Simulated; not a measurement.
# Timings for NaSi11O23: PBE, HSE06 and more

The system is a supercell of composition NaSi11O23. A run at the HSE06 level (35 atoms, 1×1×1 shifted k mesh) needed 91 s, on 8 threads of an Arm Neoverse V2, building on an earlier run. Every run below took under five minutes.

Cell: 35 atoms, edges of 7.454, 7.454 and 10.042 Å, angles of 70.3°, 70.3° and 71.4°, 13.75 Å³ per atom. Single points with forces, computed with an electronic-structure code. Settings: a 1×1×1 shifted k mesh; spin-polarised; total moment held. Each one ran with 8 threads of an Arm Neoverse V2.
- PBE (plane waves to 550 eV with PAW (an earlier set)): 8.1 s; gap 0.21 eV, largest force 0.034 eV/Å, net moment 1.00 μB
- r²SCAN (plane waves to 500 eV with PAW (an earlier set)): 13 s; gap 0.55 eV, largest force 1.170 eV/Å, net moment 1.00 μB
- HSE06 (plane waves to 420 eV with PAW (an earlier set); started from an earlier run; also populations, field gradients and analysis of states): 91 s; gap 1.90 eV, largest force 1.931 eV/Å, net moment 1.00 μB

No ratio to PBE is drawn for r²SCAN or HSE06, since the runs differ in settings.

The HSE06 run was launched with `dft run input.yaml --threads 8 --pin off --max-ram 18841MiB --backend cpu --events-out ev --progress --plain --runs-dir out`.

Each time is the wall time of a single run on a shared host, where other jobs can slow it. The times of the program are those of a development build of December 2026. With spin, its times can include a search for a lower state. Gaps lie between the cell's highest filled and lowest empty level on the k mesh. The 1×1×1 mesh is coarse, and a denser one would cost more. The results hold for the settings shown, and need not be converged.
